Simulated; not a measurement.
# La34YO54: results and run times by method

The system is a supercell of composition La34YO54 with a charge of −3 per cell. A run at the HSE06 level (89 atoms, 1×1×1 k mesh) needed 3.6 min, on 8 threads of an Intel Xeon 6975P-C (Granite Rapids).

Cell: 89 atoms, edges of 11.822, 11.822 and 12.376 Å, angles of 90°, 90° and 120°, 16.83 Å³ per atom. Single points with forces, computed with an electronic-structure code. Settings: no spin polarisation. Hardware for each run: 8 threads of an Intel Xeon 6975P-C (Granite Rapids).
- PBE (plane waves to 420 eV with PAW (an earlier set); 1×1×1 shifted mesh): 19 s; gap 3.82 eV, largest force 0.040 eV/Å
- r²SCAN (plane waves to 500 eV with PAW (an earlier set); 1×1×1 mesh): 12 s; gap 4.14 eV, largest force 0.082 eV/Å
- HSE06 (plane waves to 420 eV with PAW (an earlier set); 1×1×1 mesh): 3.6 min; gap 5.21 eV, largest force 0.193 eV/Å

No ratio to PBE is drawn for r²SCAN or HSE06, since the runs differ in settings.

The HSE06 run was launched with `dft run input.yaml --threads 8 --pin off --max-ram 19783MiB --backend cpu --events-out ev --progress --plain --runs-dir out`.

Each time is the wall time of a single run on a host shared with other jobs, which makes it rough. The times of the program are those of a development build of December 2026. Gaps lie between the cell's highest filled and lowest empty level on the k mesh. The results hold for the settings shown, and need not be converged.
